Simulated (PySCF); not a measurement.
# The cost of calculations on C5H9F3O2Si

C5H9F3O2Si (SMILES CC1CCO[SiH](C(F)(F)F)O1) has 20 atoms, and is taken here as neutral and with spin multiplicity 1. An NMR calculation at the ωB97X-D/pcSseg-1 level (239 basis functions) took 79 s in PySCF, on 1 thread of an AMD EPYC 7B13 (Zen 3). Every run below took under five minutes.

Neighbour distances include: Si–O 1.62 Å, Si–C 1.93 Å, C–F 1.35 Å, C–O 1.41 to 1.42 Å. NMR calculations, run with PySCF 2.14.0 (with in-house routines). Settings: pcSseg-1 (239 functions); density fitting. Each one ran with 1 thread of an AMD EPYC 7B13 (Zen 3).
- B97-D (continuum solvent, acetone): 43 s; mean C shielding 114.3 ppm, mean H shielding 28.68 ppm, HOMO–LUMO gap 6.66 eV
- ωB97X-D (continuum solvent, tetrahydrofuran): 79 s; mean C shielding 121.4 ppm, mean H shielding 28.78 ppm, HOMO–LUMO gap 12.72 eV

No cost ratio is given, since the runs differ in settings.

Times are wall-clock times, each measured once on a shared host, where other jobs can slow it. The results hold for the settings shown, and need not be converged.
